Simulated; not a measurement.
# Timings for C5H4BrNO2: r²SCAN, CCSD(T) and more

C5H4BrNO2 (SMILES Nc1cc(=O)c(Br)co1) has 13 atoms, and is taken here as neutral and with spin multiplicity 1. A run at the CCSD(T)/def2-SVP level (164 basis functions) needed 2.2 min, on 2 threads of an Intel Xeon at 2.7 GHz.

Neighbour distances include: C–Br 1.89 Å, C–O 1.22 to 1.36 Å, C–N 1.36 Å, C–C 1.35 to 1.49 Å. Single points, computed with an electronic-structure code. Each one ran with 2 threads of an Intel Xeon at 2.7 GHz.

| Method | Basis | Energy (hartree) | Correlation energy (hartree) | Wall time | Notes |
| --- | --- | --- | --- | --- | --- |
| MP2 | def2-TZVPP (352 functions) | −2970.09990 | −1.71114 | 29 s | 17 frozen orbitals |
| CCSD(T) | def2-SVP (164 functions) | −2969.08848 | −1.47559 | 2.2 min | 17 frozen orbitals |

No ratio is drawn from the two times, since the runs differ in settings.

Another geometry was used too. Neighbour distances include: C–Br 1.88 Å, C–O 1.21 to 1.35 Å, C–N 1.36 Å, C–C 1.34 to 1.48 Å. Single point, computed with an electronic-structure code. Settings: def2-SVP (164 functions); no search from other starts. r²SCAN-D4 took 3.9 s on 2 threads of an Intel Xeon at 2.7 GHz. Result: energy −2971.45423 hartree, HOMO–LUMO gap 3.92 eV.

The CCSD(T)/def2-SVP run was launched with `dft run input.yaml --threads 2 --pin off --max-ram 5220MiB --events-out events.jsonl --progress --plain --runs-dir runs`.

Each time is the wall time of a single run on a shared host, where other jobs can slow it. The program was a development build of December 2026, and later builds may differ in speed. Unless noted, its times include a search for a lower state from other starts. Results belong to these settings; their convergence is not shown here.
